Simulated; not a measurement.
# W18Se37: results and run times by method

The system is a supercell of composition W18Se37. A run at the HSE06 level (55 atoms, 1×1×1 shifted k mesh) needed 48 s, on one NVIDIA H100 GPU and 2 threads of an AMD EPYC 7R13 (Zen 3), building on an earlier run. Every run below took under a minute.

Cell: 55 atoms, edges of 9.750, 9.750 and 12.826 Å, angles of 90°, 90° and 120°, 19.20 Å³ per atom. Single points with forces, computed with an electronic-structure code. Settings: a 1×1×1 shifted k mesh; no spin polarisation. Each run used one NVIDIA H100 GPU and 2 threads of an AMD EPYC 7R13 (Zen 3).

| Method | Basis | Gap (eV) | Largest force (eV/Å) | Wall time | Notes |
| --- | --- | --- | --- | --- | --- |
| LDA | PAW (an earlier set), 420 eV | 0.92 | 0.517 | 3.4 s |  |
| PBE | PAW (an earlier set), 550 eV | 0.97 | 0.011 | 4.3 s |  |
| r²SCAN | PAW (an earlier set), 500 eV | 1.11 | 0.511 | 4.0 s |  |
| HSE06 | PAW (an earlier set), 420 eV | – | 0.664 | 48 s | started from an earlier run; also populations and analysis of states |

No ratio to PBE is drawn for r²SCAN or HSE06, since the runs differ in settings. At one k point in this cell, the results of HSE06 may be off.

Each time is the wall time of a single run on a host shared with other jobs, which makes it rough. Other jobs may have used the GPU too. The program was a development build of December 2026, and later builds may differ in speed. Gaps lie between the cell's highest filled and lowest empty level on the k mesh. The 1×1×1 mesh is coarse, and a denser one would cost more. Results belong to these settings; their convergence is not shown here.
